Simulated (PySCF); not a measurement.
# What PBE0 and B3LYP cost for C4H6F3O2P

C4H6F3O2P (SMILES O=P(O)(C1CC1)C(F)(F)F) has 16 atoms, and is taken here as neutral and with spin multiplicity 1. A TDDFT calculation at the B3LYP/def2-SVPD level (267 basis functions) took 72 s in PySCF, on 1 thread of an Arm Neoverse V1. Every run below took under five minutes.

Neighbour distances include: P–O 1.48 to 1.62 Å, C–P 1.78 to 1.88 Å, C–F 1.33 to 1.34 Å, C–C 1.49 to 1.51 Å. TDDFT calculation with polarisability, run with PySCF 2.14.0 (with in-house routines). Settings: def2-SVPD (267 functions); density fitting; continuum solvent, chloroform. B3LYP (6 singlets) took 72 s on 1 thread of an Arm Neoverse V1. Result: lowest singlet excitation 7.23 eV, HOMO–LUMO gap 8.25 eV.

The geometry is the same as above. NMR calculation, computed with PySCF 2.14.0 (with in-house routines). Settings: pcSseg-1 (207 functions); density fitting; continuum solvent, water. PBE0 took 36 s on 1 thread of an Arm Neoverse V1. Result: mean C shielding 148.5 ppm, mean H shielding 29.69 ppm, HOMO–LUMO gap 9.26 eV.

Each time is the wall time of a single run on a host shared with other jobs, which makes it rough. Results belong to these settings; their convergence is not shown here.
